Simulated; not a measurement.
# C6H10FN: results and run times by method

C6H10FN (SMILES CCC1CC(=N)C1F) has 18 atoms, and is taken here as neutral and with spin multiplicity 1. A run at the CCSD(T)/def2-SVP level (162 basis functions) finished in 2.2 min, on 2 threads of an Arm Neoverse V2. Every run below took under five minutes.

Neighbour distances include: C–F 1.38 Å, C–N 1.27 Å, C–C 1.52 to 1.57 Å, N–H 1.04 Å. Single points, run with an electronic-structure code. Hardware for each run: 2 threads of an Arm Neoverse V2.
- MP2 (def2-TZVPP, 388 functions; 8 frozen orbitals): 25 s; energy −388.47467 hartree, correlation energy −1.45691 hartree
- CCSD(T) (def2-SVP, 162 functions; 8 frozen orbitals): 2.2 min; energy −387.86485 hartree, correlation energy −1.28833 hartree

No ratio is drawn from the two times, since the runs differ in settings.

Another geometry was used too. Neighbour distances include: C–F 1.37 Å, C–N 1.25 Å, C–C 1.51 to 1.55 Å, N–H 1.02 Å. Single point, computed with an electronic-structure code. Settings: def2-SVP (162 functions); no search from other starts. r²SCAN-D4 took 4.2 s on 2 threads of an Arm Neoverse V2. Result: energy −388.69899 hartree, HOMO–LUMO gap 4.59 eV.

The CCSD(T)/def2-SVP run was launched with `dft run input.yaml --threads 2 --pin off --max-ram 5220MiB --events-out events.jsonl --progress --plain --runs-dir runs`.

Each time is the wall time of a single run on a host shared with other jobs, which makes it rough. The program was a development build of December 2026, and later builds may differ in speed. Unless noted, its times include a search for a lower state from other starts. The results hold for the settings shown, and need not be converged.
